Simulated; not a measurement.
# How long does r²SCAN take for TaNbN2?

The system is a crystal of composition TaNbN2. A run at the r²SCAN level (4 atoms, 12×12×6 k mesh) finished in 7.2 s, on 1 thread of an Intel Xeon 6975P-C (Granite Rapids).

Cell: 4 atoms, space group P-6m2, edges of 2.956, 2.956 and 5.783 Å, angles of 90°, 90° and 120°, 10.94 Å³ per atom. Single points with forces and stress, run with an electronic-structure code. Settings: a 12×12×6 k mesh; no spin polarisation. Each run used 1 thread of an Intel Xeon 6975P-C (Granite Rapids).
- PBE (plane waves to 420 eV with PAW; also bands on a path, DOS, Bader charges, populations and fields on a grid): 31 s; no gap, pressure 0.0 GPa, largest force 0.002 eV/Å
- r²SCAN (plane waves to 500 eV with PAW): 7.2 s; no gap, pressure −3.7 GPa, largest force 0.066 eV/Å

No ratio is drawn from the two times, since the runs differ in settings.

Starting cell: 12 atoms, space group P-6m2, edges of 5.250, 5.250 and 5.809 Å, angles of 90°, 90° and 120°, 11.55 Å³ per atom. Relaxation of cell and atoms, computed with an electronic-structure code. Settings: plane waves to 500 eV with PAW; a 12×12×6 k mesh; no spin polarisation. r²SCAN took 5.2 min on 2 threads of an Arm Neoverse V1. Result: relaxed volume 11.56 Å³/atom, no gap.

The r²SCAN (single point) run was launched with `dft run input.yaml --threads 1 --pin off --max-ram 2560MiB --backend cpu --events-out ev --progress --plain --runs-dir out`.

Each time is the wall time of a single run on a host shared with other jobs, which makes it rough. The times of the program are those of a development build of December 2026. Results belong to these settings; their convergence is not shown here.
